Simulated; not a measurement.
# What ωB97 and PBE0 cost for C2H10B2O2

C2H10B2O2 has 16 atoms, and is taken here with a charge of +1 and with spin multiplicity 2. A run at the PBE0/def2-SVPD level (206 basis functions) finished in 10 s, on 2 threads of an Arm Neoverse V2. Every run below took under five minutes.

Neighbour distances include: B–O 1.56 to 1.57 Å, B–C 1.58 Å, O–H 0.96 Å, C–H 1.10 Å. Single point, run with an electronic-structure code. Settings: def2-SVPD (206 functions); unrestricted. PBE0 took 10 s on 2 threads of an Arm Neoverse V2. Result: energy −281.59950 hartree.

Another geometry was used too. Neighbour distances include: B–O 1.57 Å, B–C 1.57 Å, O–H 0.96 Å, C–H 1.09 Å. Single point, run with an electronic-structure code. Settings: def2-TZVPP (326 functions); unrestricted; scalar-relativistic. ωB97 took 2.0 min on 4 threads of an Arm Neoverse V1. Result: energy −282.30298 hartree.

The PBE0/def2-SVPD run was launched with `dft run input.yaml --threads 2 --pin off --max-ram 6090MiB --events-out events.jsonl --progress --plain --runs-dir runs`.

Times are wall-clock times, each measured once on a shared host, where other jobs can slow it. The times of the program are those of a development build of December 2026. Unless noted, its times include a search for a lower state from other starts. Results belong to these settings; their convergence is not shown here.
